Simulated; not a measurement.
# What HF and r²SCAN cost for InBNH2

InBNH2 has 5 atoms, and is taken here with a charge of +1 and with spin multiplicity 1. A run at the r²SCAN-D4/def2-SVP level (64 basis functions) took 1.1 s, on 1 thread of an Intel Xeon 6975P-C (Granite Rapids). Every run below took under ten seconds.

Neighbour distances: In–N 2.58 Å, B–N 1.22 Å. No bond of normal length joins InBN, H and H, which come within 0.82 Å. Single points, computed with an electronic-structure code. Each run used 1 thread of an Intel Xeon 6975P-C (Granite Rapids).

| Method | Basis | Energy (hartree) | HOMO–LUMO gap (eV) | Wall time | Notes |
| --- | --- | --- | --- | --- | --- |
| r²SCAN-D4 | def2-SVP (64 functions) | −270.44878 | 1.02 | 1.1 s | no search from other starts; core potential |
| HF | STO-3G (39 functions) | −5761.74135 | – | 0.36 s |  |

No ratio is drawn from the two times, since the runs differ in settings.

The r²SCAN-D4/def2-SVP run was launched with `dft run input.yaml --threads 1 --pin off --max-ram 2610MiB --events-out events.jsonl --progress --plain --runs-dir runs`.

Times are wall-clock times, each measured once on a shared host, where other jobs can slow it. The program was a development build of December 2026, and later builds may differ in speed. Unless noted, its times include a search for a lower state from other starts. Results belong to these settings; their convergence is not shown here.
